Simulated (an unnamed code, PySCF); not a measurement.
# What r²SCAN and CCSD(T) cost for C3H10BOP

C3H10BOP (SMILES CC(C)OBP) has 16 atoms, and is taken here as neutral and with spin multiplicity 1. A run at the CCSD(T)/def2-SVP level (138 basis functions) finished in 21 s in the unnamed code, on 4 threads of an Arm Neoverse V1.

Neighbour distances include: B–P 1.93 Å, C–O 1.44 Å, B–O 1.34 Å, C–C 1.52 Å. Single points, run with the unnamed code. Each run used 4 threads of an Arm Neoverse V1.

| Method | Basis | Energy (hartree) | Correlation energy (hartree) | Wall time | Notes |
| --- | --- | --- | --- | --- | --- |
| MP2 | def2-TZVPP (337 functions) | −560.86930 | −1.01800 | 7.8 s | 10 frozen orbitals |
| CCSD(T) | def2-SVP (138 functions) | −560.41298 | −0.92552 | 21 s | 10 frozen orbitals |

No cost ratio is given, since the runs differ in settings.

Another geometry was used too. Neighbour distances include: B–P 1.93 Å, C–O 1.42 Å, B–O 1.32 Å, C–C 1.53 Å. TDDFT calculation with polarisability and fields on a grid, computed with PySCF 2.14.0 (with in-house routines). Settings: def2-SVPD (207 functions); density fitting; PBE0 (6 singlets and 2 triplets). Result: lowest singlet excitation 5.49 eV, HOMO–LUMO gap 6.81 eV.

Another geometry was used too. Neighbour distances include: B–P 1.91 Å, C–O 1.42 Å, B–O 1.32 Å, C–C 1.53 Å. Single point, computed with the unnamed code. Settings: def2-SVP (138 functions); no search from other starts. r²SCAN-D4 took 1.8 s on 4 threads of an Arm Neoverse V1. Result: energy −561.37401 hartree.

The CCSD(T)/def2-SVP run was launched with `dft run input.yaml --threads 4 --pin off --max-ram 7830MiB --events-out events.jsonl --progress --plain --runs-dir runs`.

Times are wall-clock times, each measured once on a shared host, where other jobs can slow it. The unnamed code was a development build of December 2026, and later builds may differ in speed. Unless noted, its times include a search for a lower state from other starts. The results hold for the settings shown, and need not be converged.
